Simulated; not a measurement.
# Timings for C2H4BN: PBE, CCSD(T) and more

C2H4BN (SMILES B=C=NC) has 8 atoms, and is taken here as neutral and with spin multiplicity 1. A run at the CCSD(T)/def2-TZVPP level (180 basis functions) needed 42 s, on 2 threads of an Arm Neoverse V1. Every run below took under a minute.

Neighbour distances: C–N 1.24 to 1.44 Å, B–C 1.37 Å, C–H 1.09 Å, B–H 1.17 Å. Single points, run with an electronic-structure code. Settings: def2-TZVPP (180 functions). Hardware for each run: 2 threads of an Arm Neoverse V1.

| Method | Energy (hartree) | Correlation energy (hartree) | HOMO–LUMO gap (eV) | Wall time | Notes |
| --- | --- | --- | --- | --- | --- |
| PBE-D4 | −157.95104 | – | – | 2.7 s |  |
| r²SCAN-D4 | −158.05950 | – | – | 3.6 s |  |
| B3LYP-D4 | −158.17691 | – | – | 2.7 s |  |
| PBE0-D4 | −157.95953 | – | 2.68 | 3.0 s |  |
| ωB97M-V | −158.08617 | – | – | 11 s |  |
| CCSD(T) | −157.80347 | −0.66939 | – | 42 s | 4 frozen orbitals |

On like hardware and at like settings, r²SCAN-D4 took about 1.3 times as long as PBE-D4, ωB97M-V about 4.1 times and CCSD(T) about 15 times.

The CCSD(T) run was launched with `dft run in.yaml --threads 2 --pin off --events-out ev --progress --plain --max-ram 4352MiB`.

Each time is the wall time of a single run on a shared host, where other jobs can slow it. The program was a development build of December 2026, and later builds may differ in speed. Unless noted, its times include a search for a lower state from other starts. The results hold for the settings shown, and need not be converged.
